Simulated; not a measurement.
# Timings for CuF3: PBE and r²SCAN

The system is a crystal of composition CuF3. A run at the r²SCAN level (8 atoms, 6×6×6 k mesh) needed 68 s, on 1 thread of an Arm Neoverse V2. Every run below took under ten minutes.

Starting cell: 8 atoms, space group P6_3/mcm, edges of 5.172, 5.172 and 5.264 Å, angles of 90°, 90° and 120°, 15.24 Å³ per atom. Relaxation of cell and atoms, run with an electronic-structure code. Further output: populations. Settings: plane waves to 420 eV with PAW; a 6×6×6 k mesh; spin-polarised. PBE took 5.1 min on 1 thread of an Arm Neoverse V2. Result: relaxed volume 16.63 Å³/atom, gap 1.23 eV, net moment 4.00 μB.

Another cell: 8 atoms, space group P6_3/mcm, edges of 5.401, 5.401 and 5.267 Å, angles of 90°, 90° and 120°, 16.63 Å³ per atom. Single point with forces, stress and populations, run with an electronic-structure code. Settings: plane waves to 500 eV with PAW; a 6×6×6 k mesh; spin-polarised. r²SCAN took 68 s on 1 thread of an Arm Neoverse V2. Result: gap 2.07 eV, pressure −4.4 GPa, largest force 0.583 eV/Å, net moment 4.00 μB.

The forces show that the atoms are well away from equilibrium.

The r²SCAN run was launched with `dft run input.yaml --threads 1 --pin off --max-ram 2560MiB --backend cpu --events-out ev --progress --plain --runs-dir out`.

Times are wall-clock times, each measured once on a host shared with other jobs, which makes it rough. The program was a development build of December 2026, and later builds may differ in speed. With spin, its times can include a search for a lower state. Gaps are read on the k mesh, which can miss the band edges. Some runs may not have reached the lowest state. The results hold for the settings shown, and need not be converged.
